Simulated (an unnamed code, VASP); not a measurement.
# What PBE and HSE06 cost for Ga4Bi3Sb

The system is a crystal of composition Ga4Bi3Sb. A run at the HSE06 level (8 atoms, 2×2×2 k mesh) finished in 33 s in the unnamed code, on one NVIDIA H100 GPU and 2 threads of an AMD EPYC 7R13 (Zen 3).

Cell: 8 atoms, space group P-43m, edges of 6.300 Å, angles of 90°, 31.26 Å³ per atom. Single points with forces, stress and bands on a path, computed with the unnamed code. Settings: no spin polarisation.

| Method | Basis | k mesh | Gap (eV) | Pressure (GPa) | Largest force (eV/Å) | Wall time | Hardware | Notes |
| --- | --- | --- | --- | --- | --- | --- | --- | --- |
| PBE | PAW, 420 eV | 4×4×4 | none | 1.8 | 0.016 | 22 s | 2 threads, AMD EPYC 7R13 (Zen 3) | also fields on a grid |
| r²SCAN | PAW, 500 eV | 4×4×4 | none | 0.0 | 0.000 | 13 s | 2 threads, AMD EPYC 7R13 (Zen 3) |  |
| HSE06 | PAW, 420 eV | 2×2×2 | none | 0.9 | 0.046 | 33 s | 1 × NVIDIA H100 + 2 threads, AMD EPYC 7R13 (Zen 3) | also fields on a grid |

No ratio to PBE is drawn for r²SCAN or HSE06, since the runs differ in hardware or settings.

Starting cell: 8 atoms, space group P-43m, edges of 6.393 Å, angles of 90°, 32.66 Å³ per atom. Relaxation of cell and atoms, run with VASP 6.6.1. Settings: plane waves to 550 eV with PAW (Bi_d, Ga_d, Sb); a 4×4×4 k mesh; no spin polarisation; r²SCAN with 1 MPI rank on an AMD EPYC (Zen 5). Result: relaxed volume 31.27 Å³/atom, no gap.

r²SCAN includes a first relaxation with PBE.

Each step of the r²SCAN (VASP) run was launched with `mpirun -np 1 vasp_std > vasp.out`.

Each time is the wall time of a single run on a host shared with other jobs, which makes it rough. Other jobs may have used the GPU too. The unnamed code was a development build of December 2026, and later builds may differ in speed. The 2×2×2 mesh is coarse, and a denser one would cost more. Results belong to these settings; their convergence is not shown here.
